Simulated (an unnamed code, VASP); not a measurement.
# How long does r²SCAN take for CsBS2?

The system is a crystal of composition CsBS2. A relaxation of cell and atoms at the r²SCAN+rVV10 level (4 atoms, 6×6×6 k mesh) finished in 56 s in the unnamed code, on 2 threads of an Arm Neoverse V2.

Starting cell: 4 atoms, space group P4/mmm, edges of 4.632, 4.632 and 4.873 Å, angles of 90°, 26.14 Å³ per atom. Relaxation of cell and atoms, computed with the unnamed code. Settings: plane waves to 500 eV with PAW; a 6×6×6 k mesh; no spin polarisation. r²SCAN+rVV10 took 56 s on 2 threads of an Arm Neoverse V2. Result: relaxed volume 27.26 Å³/atom, gap 0.02 eV.

The cell is the same as at the start above. Single point with forces and stress, computed with VASP 6.6.1. Settings: plane waves to 500 eV with PAW (B, Cs_sv, S); a 6×6×4 k mesh; no spin polarisation; PBEsol. Result: gap 0.60 eV, pressure 0.4 GPa.

The r²SCAN+rVV10 run was launched with `dft run input.yaml --threads 2 --pin off --max-ram 2211MiB --backend cpu --events-out ev --progress --plain --runs-dir out`.

Times are wall-clock times, each measured once on a host shared with other jobs, which makes it rough. The times of the unnamed code are those of a development build of December 2026. Gaps are read on the k mesh, which can miss the band edges. Results belong to these settings; their convergence is not shown here.
